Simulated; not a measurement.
# CH3NaS: results and run times by method

CH3NaS has 6 atoms, and is taken here as neutral and with spin multiplicity 1. A run at the CCSD(T)/def2-TZVPP level (147 basis functions) finished in 23 s, on 2 threads of an Arm Neoverse V1. Every run below took under a minute.

Neighbour distances include: Na–S 3.31 Å, C–S 1.64 Å, Na–C 2.22 Å, S–H 1.40 Å. Single points, computed with an electronic-structure code. Settings: def2-TZVPP (147 functions). Each one ran with 2 threads of an Arm Neoverse V1.
- PBE-D4: 1.5 s; energy −599.96354 hartree
- r²SCAN-D4: 3.8 s; energy −600.21631 hartree
- B3LYP-D4: 2.4 s; energy −600.33828 hartree
- PBE0-D4: 2.3 s; energy −600.00832 hartree, HOMO–LUMO gap 2.64 eV
- ωB97M-V: 8.0 s; energy −600.22850 hartree
- CCSD(T) (7 frozen orbitals): 23 s; energy −599.47761 hartree, correlation energy −0.60444 hartree

With matching settings and hardware, r²SCAN-D4 took about 2.5 times as long as PBE-D4, ωB97M-V about 5.3 times and CCSD(T) about 15 times.

The CCSD(T) run was launched with `dft run in.yaml --threads 2 --pin off --events-out ev --progress --plain --max-ram 4352MiB`.

Each time is the wall time of a single run on a host shared with other jobs, which makes it rough. The times of the program are those of a development build of December 2026. Unless noted, its times include a search for a lower state from other starts. The results hold for the settings shown, and need not be converged.
